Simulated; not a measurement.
# C3H5Br at 2 levels of theory: results, times and hardware

C3H5Br (SMILES C=C(C)Br) has 9 atoms, and is taken here as neutral and with spin multiplicity 3, which need not be its ground state. A run at the PBE0/def2-TZVPD level (213 basis functions) took 63 s, on 1 thread of an AMD EPYC (Zen 3).

Neighbour distances: C–Br 1.94 Å, C–C 1.33 to 1.50 Å, C–H 1.08 to 1.10 Å. Single point, run with an electronic-structure code. Settings: def2-TZVPD (213 functions); unrestricted. PBE0 took 63 s on 1 thread of an AMD EPYC (Zen 3). Result: energy −2690.91231 hartree.

Another geometry was used too. Neighbour distances: C–Br 1.92 Å, C–C 1.32 to 1.49 Å, C–H 1.08 to 1.09 Å. Single point, run with an electronic-structure code. Settings: def2-SVP (99 functions); unrestricted; no search from other starts. r²SCAN-D4 took 12 s on 1 thread of an AMD EPYC (Zen 3). Result: energy −2690.83130 hartree.

The PBE0/def2-TZVPD run was launched with `dft run input.yaml --threads 1 --pin off --max-ram 2610MiB --events-out events.jsonl --progress --plain --runs-dir runs`.

Each time is the wall time of a single run on a host shared with other jobs, which makes it rough. The program was a development build of December 2026, and later builds may differ in speed. Unless noted, its times include a search for a lower state from other starts. The results hold for the settings shown, and need not be converged.
